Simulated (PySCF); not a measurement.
# YN4H8 at 2 levels of theory: results, times and hardware

YN4H8 has 13 atoms, and is taken here with a charge of −1 and with spin multiplicity 1. A run at the TPSSh level (127 basis functions) finished in 12 s in PySCF, on 2 threads of an Intel Xeon 6975P-C (Granite Rapids), building on an earlier run.

Neighbour distances: Y–N 2.23 Å, N–H 1.02 Å. Single points with forces, computed with PySCF 2.14.0. Settings: Y def2-SVP with ECP28, N def2-SVP, H def2-SVP (127 functions); density fitting; started from an earlier run. Each one ran with 2 threads of an Intel Xeon 6975P-C (Granite Rapids).

| Method | Energy (hartree) | HOMO–LUMO gap (eV) | Wall time |
| --- | --- | --- | --- |
| BLYP | −262.00433 | 2.96 | 8.5 s |
| TPSSh | −262.11929 | 4.06 | 12 s |

No ratio is drawn from the two times, because of a start from an earlier run. The highest filled level lies above zero in at least one run, where the extra charge is then held only by the finite basis.

The TPSSh run was launched with `OMP_NUM_THREADS=2 python run.py`.

Times are wall-clock times, each measured once on a host shared with other jobs, which makes it rough. Results belong to these settings; their convergence is not shown here.
